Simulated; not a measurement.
Hg2O3: results and run times by method

Hg2O3 has 5 atoms, and is taken here with a charge of −1 and with spin multiplicity 2. A run at the CCSD(T)/def2-SVPD level (139 basis functions) needed 7.2 min, on 4 threads of an Arm Neoverse V1, building on an earlier run. Every run below took under ten minutes.

Neighbour distances: Hg–O 1.92 to 1.98 Å. Single points, run with an electronic-structure code. Settings: unrestricted; no search from other starts; core potential; started from an earlier run. Hardware for each run: 4 threads of an Arm Neoverse V1.

Method     Basis                       Energy (hartree)  Correlation energy (hartree)  Wall time  Notes
PBE-D4     def2-TZVPD (212 functions)  −532.55312        –                             5.5 s      also forces
r²SCAN-D4  def2-TZVPD (212 functions)  −532.71521        –                             26 s
HSE06-D4   def2-TZVPD (212 functions)  −532.40290        –                             19 s
PBE0-D4    def2-TZVPD (212 functions)  −532.41123        –                             19 s
ωB97X-V    def2-TZVPD (212 functions)  −532.49293        –                             49 s
PBE-QIDH   def2-TZVPD (212 functions)  −531.99859        –                             21 s       3 frozen orbitals
MP2        def2-TZVPD (212 functions)  −531.22669        −1.65664                      22 s       3 frozen orbitals
CCSD(T)    def2-SVPD (139 functions)   −530.65065        −1.36502                      7.2 min    3 frozen orbitals

No ratio to PBE-D4/def2-TZVPD is drawn for the higher levels, since the runs differ in settings.

The CCSD(T)/def2-SVPD run was launched with:
    dft run in.yaml --threads 4 --pin off --events-out ev --progress --plain --max-ram 4787MiB

Times are wall-clock times, each measured once on a shared host, where other jobs can slow it. The program was a development build of December 2026, and later builds may differ in speed. Results belong to these settings; their convergence is not shown here.
